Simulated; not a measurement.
# Timings for Al3Si: PBE, CCSD(T) and more

Al3Si has 4 atoms, and is taken here with a charge of −1 and with spin multiplicity 1. A run at the CCSD(T)/def2-TZVPD level (172 basis functions) needed 6.5 s, on 4 threads of an Intel Xeon 6975P-C (Granite Rapids), building on an earlier run. Every run below took under ten seconds.

Neighbour distances: Al–Si 2.38 to 2.69 Å, Al–Al 2.55 Å. Single points, computed with an electronic-structure code. Settings: def2-TZVPD (172 functions); no search from other starts; started from an earlier run. Hardware for each run: 4 threads of an Intel Xeon 6975P-C (Granite Rapids).

| Method | Energy (hartree) | Correlation energy (hartree) | HOMO–LUMO gap (eV) | Wall time | Notes |
| --- | --- | --- | --- | --- | --- |
| PBE-D4 | −1016.28830 | – | 0.44 | 0.80 s |  |
| r²SCAN-D4 | −1016.70843 | – | 0.52 | 1.6 s |  |
| PBE0-D4 | −1016.36123 | – | 1.63 | 1.1 s |  |
| CCSD(T) | −1015.05189 | −0.40794 | – | 6.5 s | 20 frozen orbitals |

No ratio to PBE-D4 is drawn for r²SCAN-D4, PBE0-D4 or CCSD(T), because of a start from an earlier run. The T1 diagnostic reaches 0.058, so coupled cluster is less dependable here than usual.

The CCSD(T) run was launched with `dft run in.yaml --threads 4 --pin off --events-out ev --progress --plain --max-ram 3916MiB`.

Each time is the wall time of a single run on a shared host, where other jobs can slow it. The program was a development build of December 2026, and later builds may differ in speed. The results hold for the settings shown, and need not be converged.
